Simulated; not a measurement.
# PtBi4Te at 2 levels of theory: results, times and hardware

The system is a crystal of composition PtBi4Te. A run at the r²SCAN level (12 atoms, 6×6×4 k mesh) took 3.4 min, on 1 thread of an Intel Xeon Platinum 8259CL (Cascade Lake). Every run below took under five minutes.

Cell: 12 atoms, space group P4/nbm, edges of 6.656, 6.656 and 8.282 Å, angles of 90°, 30.57 Å³ per atom. Single points with forces and stress, run with an electronic-structure code. Settings: no spin polarisation. Hardware for each run: 1 thread of an Intel Xeon Platinum 8259CL (Cascade Lake).

| Method | Basis | k mesh | Gap (eV) | Pressure (GPa) | Largest force (eV/Å) | Wall time |
| --- | --- | --- | --- | --- | --- | --- |
| PBE | PAW, 420 eV | 4×4×4 | none | 0.0 | 0.029 | 45 s |
| r²SCAN | PAW, 500 eV | 6×6×4 | none | −1.3 | 0.127 | 3.4 min |

No cost ratio is given, since the runs differ in settings.

The r²SCAN run was launched with `dft run input.yaml --threads 1 --pin off --max-ram 2560MiB --backend cpu --events-out ev --progress --plain --runs-dir out`.

Each time is the wall time of a single run on a host shared with other jobs, which makes it rough. The times of the program are those of a development build of December 2026. Results belong to these settings; their convergence is not shown here.
